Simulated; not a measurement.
# What HF and r²SCAN cost for BPH2S

BPH2S (SMILES [BH2-]1P=[S+]1) has 5 atoms, and is taken here as neutral and with spin multiplicity 1. A run at the r²SCAN-D4/def2-SVP level (60 basis functions) finished in 2.4 s, on 2 threads of an Intel Xeon at 2.5 GHz (Skylake/Cascade Lake). Every run below took under ten seconds.

Neighbour distances: P–S 1.98 Å, B–S 1.97 Å, B–P 1.92 Å, B–H 1.18 Å. Single points, computed with an electronic-structure code. Each one ran with 2 threads of an Intel Xeon at 2.5 GHz (Skylake/Cascade Lake).

| Method | Basis | Energy (hartree) | Wall time | Notes |
| --- | --- | --- | --- | --- |
| r²SCAN-D4 | def2-SVP (60 functions) | −765.25223 | 2.4 s | no search from other starts |
| HF | STO-3G (25 functions) | −755.59757 | 0.47 s |  |

No ratio is drawn from the two times, since the runs differ in settings.

The r²SCAN-D4/def2-SVP run was launched with `dft run input.yaml --threads 2 --pin off --max-ram 4350MiB --events-out events.jsonl --progress --plain --runs-dir runs`.

Times are wall-clock times, each measured once on a shared host, where other jobs can slow it. The program was a development build of December 2026, and later builds may differ in speed. Unless noted, its times include a search for a lower state from other starts. The results hold for the settings shown, and need not be converged.
